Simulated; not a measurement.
Hf3: results and run times by method

Hf3 has 3 atoms, and is taken here as neutral and with spin multiplicity 3, which need not be its ground state. A run at the RPA@PBE/def2-TZVP level (120 basis functions) needed 4.7 s, on 4 threads of an Arm Neoverse V2, building on an earlier run.

Neighbour distances: Hf–Hf 2.72 Å. Single points, computed with an electronic-structure code. Settings: def2-TZVP (120 functions); unrestricted; core potential; started from an earlier run. Each one ran with 4 threads of an Arm Neoverse V2.

Method     Energy (hartree)  Correlation energy (hartree)  Wall time  Notes
LDA        −143.48219        –                             4.4 s      no search from other starts
PBE-D4     −143.87796        –                             6.5 s      no search from other starts
r²SCAN-D4  −143.83935        –                             17 s       no search from other starts
BHLYP-D4   −143.44222        –                             8.5 s      no search from other starts
PBE0-D4    −143.74329        –                             24 s
ωB97X-V    −143.63498        –                             40 s       no search from other starts
PBE-QIDH   −143.43908        –                             6.5 s      no frozen orbitals; no search from other starts
RPA@PBE    −143.30285        −1.27624                      4.7 s      no frozen orbitals; no search from other starts

No ratio to PBE-D4 is drawn for the higher levels, because of different settings or a start from an earlier run. ⟨S²⟩ of the unrestricted determinant reaches 2.90, against 2.00 for a pure spin state.

The RPA@PBE run was launched with:
    dft run in.yaml --threads 4 --pin off --events-out ev --progress --plain --max-ram 3916MiB

Each time is the wall time of a single run on a shared host, where other jobs can slow it. The program was a development build of December 2026, and later builds may differ in speed. Unless noted, its times include a search for a lower state from other starts. The results hold for the settings shown, and need not be converged.
